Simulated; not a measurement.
The cost of calculations on C8H14O6V

C8H14O6V has 29 atoms, and is taken here as neutral and with spin multiplicity 2. A run at the RPA@PBE/def2-TZVP level (563 basis functions) took 15 s, on one NVIDIA H100 GPU and 2 threads of an AMD EPYC 7R13 (Zen 3), building on an earlier run. Every run below took under a minute.

Neighbour distances include: V–O 1.87 to 2.19 Å, C–O 1.30 to 1.44 Å, C–C 1.40 to 1.41 Å, O–H 0.98 Å. Single points, run with an electronic-structure code. Settings: def2-TZVP (563 functions); unrestricted; no search from other starts; started from an earlier run. Each run used one NVIDIA H100 GPU and 2 threads of an AMD EPYC 7R13 (Zen 3).

Method     Energy (hartree)  Correlation energy (hartree)  Wall time  Notes
PBE-D4     −1707.98271       –                             6.0 s      density fitting
revPBE-D4  −1708.79945       –                             6.5 s      density fitting
r²SCAN-D4  −1708.63418       –                             9.5 s      density fitting
HF         −1703.55810       –                             4.7 s      density fitting
LC-ωPBE    −1708.33489       –                             11 s       density fitting
PBE0-D4    −1707.98075       –                             9.0 s      density fitting
MP2        −1706.57387       −3.01545                      9.0 s      19 frozen orbitals
RPA@PBE    −1708.13578       −4.95159                      15 s       19 frozen orbitals

No ratio to PBE-D4 is drawn for the higher levels, because of different settings or a start from an earlier run. ⟨S²⟩ of the unrestricted determinant reaches 1.91, against 0.75 for a pure spin state.

The RPA@PBE run was launched with:
    dft run in.yaml --threads 2 --pin off --events-out ev --progress --plain --max-ram 20480MiB --backend cuda --devices 0, --max-vram 18GiB

Times are wall-clock times, each measured once on a shared host, where other jobs can slow it. Other jobs may have used the GPU too. The program was a development build of December 2026, and later builds may differ in speed. Results belong to these settings; their convergence is not shown here.
